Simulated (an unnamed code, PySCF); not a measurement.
# Si2N2H8: results and run times by method

Si2N2H8 (SMILES N[SiH2]N[SiH3]) has 12 atoms, and is taken here as neutral and with spin multiplicity 1. A run at the CCSD(T)/def2-TZVPP level (258 basis functions) finished in 86 s in the unnamed code, on 4 threads of an Arm Neoverse V2.

Neighbour distances: Si–N 1.71 to 1.72 Å, Si–H 1.48 to 1.49 Å, N–H 1.01 Å. Single points, run with the unnamed code. Hardware for each run: 4 threads of an Arm Neoverse V2.

| Method | Basis | Energy (hartree) | Correlation energy (hartree) | HOMO–LUMO gap (eV) | Dipole (D) | Wall time | Notes |
| --- | --- | --- | --- | --- | --- | --- | --- |
| LDA | def2-TZVPP (258 functions) | −690.16675 | – | 5.45 | – | 1.1 s |  |
| revPBE-D4 | def2-TZVPP (258 functions) | −693.30707 | – | 5.62 | – | 1.6 s |  |
| B97M-V | def2-TZVPP (258 functions) | −693.28061 | – | 6.15 | – | 7.0 s |  |
| r²SCAN-D4 | def2-TZVPP (258 functions) | −693.33148 | – | 6.32 | 1.74 | 3.7 s | also forces |
| HSE06-D4 | def2-TZVPP (258 functions) | −693.05478 | – | 6.98 | – | 2.6 s |  |
| PBE0-D4 | def2-TZVPP (258 functions) | −693.07489 | – | 7.75 | – | 2.3 s |  |
| r²SCAN0-D4 | def2-TZVPP (258 functions) | −693.31292 | – | 8.25 | – | 3.8 s |  |
| B2PLYP | def2-TZVPP (258 functions) | −693.11637 | – | – | – | 3.9 s | 12 frozen orbitals |
| MP2 | def2-QZVPP (494 functions) | −692.33907 | −0.73160 | – | – | 16 s | 12 frozen orbitals |
| RPA@PBE | def2-TZVPP (258 functions) | −692.71214 | −1.18420 | – | – | 3.7 s | 12 frozen orbitals |
| CCSD(T) | def2-TZVPP (258 functions) | −692.34064 | −0.75795 | – | – | 86 s | 12 frozen orbitals |

With matching settings and hardware, B2PLYP/def2-TZVPP took about 3.7 times as long as LDA/def2-TZVPP, RPA@PBE/def2-TZVPP about 3.5 times and CCSD(T)/def2-TZVPP about 81 times. No ratio to LDA/def2-TZVPP is drawn for r²SCAN-D4/def2-TZVPP or MP2/def2-QZVPP, since the runs differ in settings.

Another geometry was used too. Neighbour distances: Si–N 1.72 to 1.74 Å, Si–H 1.49 to 1.50 Å, N–H 1.01 to 1.02 Å. NMR calculations, computed with PySCF 2.14.0 (with in-house routines). Settings: pcSseg-2 (270 functions); density fitting. Each one ran with 1 thread of an Arm Neoverse V1.

| Method | Mean H shielding (ppm) | HOMO–LUMO gap (eV) |
| --- | --- | --- |
| PBE | 27.85 | 5.44 |
| B3LYP | 28.23 | 7.10 |

The CCSD(T)/def2-TZVPP run was launched with `dft run in.yaml --threads 4 --pin off --events-out ev --progress --plain --max-ram 10444MiB`.

Each time is the wall time of a single run on a host shared with other jobs, which makes it rough. The unnamed code was a development build of December 2026, and later builds may differ in speed. Unless noted, its times include a search for a lower state from other starts. Results belong to these settings; their convergence is not shown here.
